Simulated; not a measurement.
# Timings for MgSiH2F2: PBE, CCSD(T) and more

MgSiH2F2 has 6 atoms, and is taken here as neutral and with spin multiplicity 1. A run at the CCSD(T)/def2-TZVPP level (164 basis functions) finished in 56 s, on 2 threads of an Arm Neoverse V2.

Neighbour distances: Si–F 1.59 Å, Si–H 1.48 Å. No bond of normal length joins SiH2F2 and Mg, which come within 3.74 Å. Single points, run with an electronic-structure code. Settings: def2-TZVPP (164 functions). Each one ran with 2 threads of an Arm Neoverse V2.

| Method | Energy (hartree) | Correlation energy (hartree) | HOMO–LUMO gap (eV) | Wall time | Notes |
| --- | --- | --- | --- | --- | --- |
| PBE-D4 | −690.20983 | – | – | 1.6 s |  |
| r²SCAN-D4 | −690.53495 | – | – | 3.8 s |  |
| B3LYP-D4 | −690.73203 | – | – | 2.5 s |  |
| PBE0-D4 | −690.25720 | – | 4.54 | 2.5 s |  |
| ωB97M-V | −690.59786 | – | – | 8.5 s |  |
| CCSD(T) | −689.67769 | −0.85988 | – | 56 s | 8 frozen orbitals |

With matching settings and hardware, r²SCAN-D4 took about 2.4 times as long as PBE-D4, ωB97M-V about 5.3 times and CCSD(T) about 35 times.

The CCSD(T) run was launched with `dft run in.yaml --threads 2 --pin off --events-out ev --progress --plain --max-ram 4352MiB`.

Times are wall-clock times, each measured once on a host shared with other jobs, which makes it rough. The times of the program are those of a development build of December 2026. Unless noted, its times include a search for a lower state from other starts. Results belong to these settings; their convergence is not shown here.
